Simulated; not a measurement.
# Timings for GaAlSiH4: HF and r²SCAN

GaAlSiH4 has 7 atoms, and is taken here as neutral and with spin multiplicity 3, which need not be its ground state. A run at the r²SCAN-D4/def2-SVP level (88 basis functions) finished in 8.4 s, on 1 thread of an Arm Neoverse N1. Every run below took under a minute.

Neighbour distances: Ga–Al 2.61 Å, Al–Si 2.39 Å, Si–H 1.49 Å, Al–H 1.75 Å. Single points, run with an electronic-structure code. Settings: unrestricted. Hardware for each run: 1 thread of an Arm Neoverse N1.
- r²SCAN-D4 (def2-SVP, 88 functions; no search from other starts): 8.4 s; energy −2458.60977 hartree
- HF (STO-3G, 40 functions): 12 s; energy −2427.74905 hartree

No cost ratio is given, since the runs differ in settings. ⟨S²⟩ of the unrestricted determinant reaches 2.22, against 2.00 for a pure spin state.

The r²SCAN-D4/def2-SVP run was launched with `dft run input.yaml --threads 1 --pin off --max-ram 2610MiB --events-out events.jsonl --progress --plain --runs-dir runs`.

Each time is the wall time of a single run on a host shared with other jobs, which makes it rough. The times of the program are those of a development build of December 2026. Unless noted, its times include a search for a lower state from other starts. The results hold for the settings shown, and need not be converged.
